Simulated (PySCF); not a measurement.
# The cost of calculations on C4H10F2N2

C4H10F2N2 (SMILES CC(N)(CN)C(F)F) has 18 atoms, and is taken here as neutral and with spin multiplicity 1. An NMR calculation at the PBE0/pcSseg-1 level (186 basis functions) finished in 29 s in PySCF, on 1 thread of an Arm Neoverse V1.

Neighbour distances include: C–F 1.36 Å, C–N 1.44 to 1.45 Å, C–C 1.53 to 1.55 Å, N–H 1.01 Å. NMR calculations with field gradients, computed with PySCF 2.14.0 (with in-house routines). Settings: density fitting. Each one ran with 1 thread of an Arm Neoverse V1.
- OPBE (def2-SVPD, 246 functions): 64 s; mean C shielding 133.7 ppm, mean H shielding 30.12 ppm, HOMO–LUMO gap 5.33 eV
- PBE0 (pcSseg-1, 186 functions): 29 s; mean C shielding 122.2 ppm, mean H shielding 29.99 ppm, HOMO–LUMO gap 8.06 eV

No cost ratio is given, since the runs differ in settings.

Times are wall-clock times, each measured once on a host shared with other jobs, which makes it rough. Results belong to these settings; their convergence is not shown here.
